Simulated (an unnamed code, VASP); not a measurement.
What PBE and r²SCAN cost for K2Sb

The system is a crystal of composition K2Sb. A run at the r²SCAN level (6 atoms, 5×5×5 k mesh) took 7.9 min in VASP, with 1 MPI rank on an AMD EPYC (Zen 5).

Starting cell: 3 atoms, space group I4/mmm, edges of 5.484 Å, angles of 125°, 125° and 81.5°, 35.51 Å³ per atom. Relaxation of cell and atoms, run with the unnamed code. Settings: plane waves to 420 eV with PAW; a 6×6×6 k mesh; no spin polarisation; PBE. Result: relaxed volume 39.55 Å³/atom, no gap.

Another cell: 6 atoms, space group I4/mmm, edges of 5.172, 5.172 and 9.712 Å, angles of 74.6°, 74.6° and 90°, 40.11 Å³ per atom. Single point with forces, stress and fields on a grid, run with VASP 6.6.1. Settings: plane waves to 550 eV with PAW (K_sv, Sb); a 5×5×5 k mesh; no spin polarisation. r²SCAN took 7.9 min with 1 MPI rank on an AMD EPYC (Zen 5). Result: no gap, pressure 1.1 GPa, largest force 0.403 eV/Å.

The time of r²SCAN includes a first step with PBE, which took 92 s.

Each step of the r²SCAN run was launched with:
    mpirun -np 1 vasp_std > vasp.out

Times are wall-clock times, each measured once on a shared host, where other jobs can slow it. The unnamed code was a development build of December 2026. The results hold for the settings shown, and need not be converged.
